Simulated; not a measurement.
# The cost of calculations on Na3AlF6

The system is a crystal of composition Na3AlF6. A relaxation of cell and atoms at the r²SCAN+rVV10 level (10 atoms, 4×4×4 k mesh) finished in 3.3 min, on 4 threads of an Intel Xeon at 2.5 GHz (Skylake/Cascade Lake). Every run below took under five minutes.

Starting cell: 10 atoms, space group R-3m, edges of 5.859 Å, angles of 100.3°, 19.01 Å³ per atom. Relaxation of cell and atoms, run with an electronic-structure code. Settings: plane waves to 500 eV with PAW; a 4×4×4 k mesh; no spin polarisation. r²SCAN+rVV10 took 3.3 min on 4 threads of an Intel Xeon at 2.5 GHz (Skylake/Cascade Lake). Result: relaxed volume 17.27 Å³/atom, gap 7.16 eV.

Starting cell: 10 atoms, edges of 5.021, 5.042 and 5.074 Å, angles of 101.8°, 101.8° and 105.1°, 11.67 Å³ per atom. Relaxation of cell and atoms, run with an electronic-structure code. Further output: fields on a grid. Settings: plane waves to 420 eV with PAW; a 4×4×4 k mesh; no spin polarisation. PBEsol took 4.4 min on 4 threads of an Intel Xeon at 2.5 GHz (Skylake/Cascade Lake). Result: relaxed volume 19.01 Å³/atom, gap 6.31 eV.

The r²SCAN+rVV10 run was launched with `dft run input.yaml --threads 4 --pin off --max-ram 4608MiB --backend cpu --events-out ev --progress --plain --runs-dir out`.

Times are wall-clock times, each measured once on a shared host, where other jobs can slow it. The times of the program are those of a development build of December 2026. Gaps are read on the k mesh, which can miss the band edges. Results belong to these settings; their convergence is not shown here.
